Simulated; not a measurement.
# Al48PO70: results and run times by method

The system is a supercell of composition Al48PO70 with a charge of +1 per cell. A run at the HSE06 level (119 atoms, 1×1×1 k mesh) took 37 s, on one NVIDIA H100 GPU and 4 threads of an AMD EPYC 7R13 (Zen 3). Every run below took under a minute.

Cell: 119 atoms, edges of 9.548, 9.548 and 13.014 Å, angles of 90°, 90° and 120°, 8.63 Å³ per atom. Single points with forces, populations and analysis of states, run with an electronic-structure code. Settings: no spin polarisation. Each run used one NVIDIA H100 GPU and 4 threads of an AMD EPYC 7R13 (Zen 3).
- PBE (plane waves to 420 eV with PAW; 1×1×1 shifted mesh; symmetry off): 5.9 s; gap 2.28 eV, largest force 0.100 eV/Å
- PBEsol (plane waves to 420 eV with PAW; 1×1×1 mesh): 6.5 s; gap 1.98 eV, largest force 0.112 eV/Å
- r²SCAN (plane waves to 500 eV with PAW; 1×1×1 shifted mesh; symmetry off): 13 s; gap 2.65 eV, largest force 0.259 eV/Å
- HSE06 (plane waves to 420 eV with PAW; 1×1×1 mesh): 37 s; gap 3.16 eV, largest force 0.422 eV/Å

No ratio to PBE is drawn for r²SCAN or HSE06, since the runs differ in settings. From PBEsol to HSE06 the gap goes from 1.98 to 3.16 eV.

The HSE06 run was launched with `dft run in.yaml --threads 4 --pin off --max-ram 61750MiB --runs-dir r --events-out ev --progress --plain --backend cuda --devices 0, --max-vram 37GiB`.

Times are wall-clock times, each measured once on a host shared with other jobs, which makes it rough. Other jobs may have used the GPU too. The program was a development build of December 2026, and later builds may differ in speed. Gaps lie between the cell's highest filled and lowest empty level on the k mesh. The 1×1×1 mesh is coarse, and a denser one would cost more. The results hold for the settings shown, and need not be converged.
